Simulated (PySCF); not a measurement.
# TbH2O2: results and run times by method

TbH2O2 has 5 atoms, and is taken here with a charge of +2 and with spin multiplicity 1. A run at the B3LYP level (68 basis functions) needed 2.1 s in PySCF, on 2 threads of an Arm Neoverse V2, building on an earlier run. Every run below took under ten seconds.

Neighbour distances: Tb–O 1.86 Å, O–H 0.99 Å. Single points with forces, computed with PySCF 2.14.0. Settings: Tb lcecp-2-SVP with ECP53, O def2-SVP, H def2-SVP (68 functions); density fitting; 7 f electrons in the core, outside the multiplicity; started from an earlier run. Hardware for each run: 2 threads of an Arm Neoverse V2.
- B3LYP: 2.1 s; energy −194.27274 hartree, HOMO–LUMO gap 6.06 eV
- ωB97X: 2.7 s; energy −194.21211 hartree, HOMO–LUMO gap 11.42 eV

No cost ratio is given, because of a start from an earlier run.

The B3LYP run was launched with `OMP_NUM_THREADS=2 python run.py`.

Each time is the wall time of a single run on a shared host, where other jobs can slow it. Results belong to these settings; their convergence is not shown here.
